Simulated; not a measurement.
# What B3LYP5 and ωB97X-V cost for CH4FGeNS

CH4FGeNS (SMILES N[C]1(F)[S][GeH2]1) has 9 atoms, and is taken here as neutral and with spin multiplicity 3, which need not be its ground state. A run at the ωB97X-V/pcseg-2 level (223 basis functions) took 36 s, on 4 threads of an Arm Neoverse V1.

Neighbour distances include: Ge–S 2.22 Å, Ge–C 1.97 Å, C–S 1.82 Å, C–F 1.37 Å. Single points, computed with an electronic-structure code. Settings: unrestricted. Each run used 4 threads of an Arm Neoverse V1.

| Method | Basis | Energy (hartree) | Dipole (D) | Wall time | Notes |
| --- | --- | --- | --- | --- | --- |
| B3LYP5 | 6-31G (75 functions) | −2669.43958 | 3.47 | 6.5 s | no search from other starts; also forces |
| ωB97X-V | pcseg-2 (223 functions) | −2669.94890 | – | 36 s |  |

No ratio is drawn from the two times, since the runs differ in settings.

The ωB97X-V/pcseg-2 run was launched with `dft run in.yaml --threads 4 --pin off --events-out ev --progress --plain --max-ram 10444MiB`.

Times are wall-clock times, each measured once on a host shared with other jobs, which makes it rough. The program was a development build of December 2026, and later builds may differ in speed. Unless noted, its times include a search for a lower state from other starts. Results belong to these settings; their convergence is not shown here.
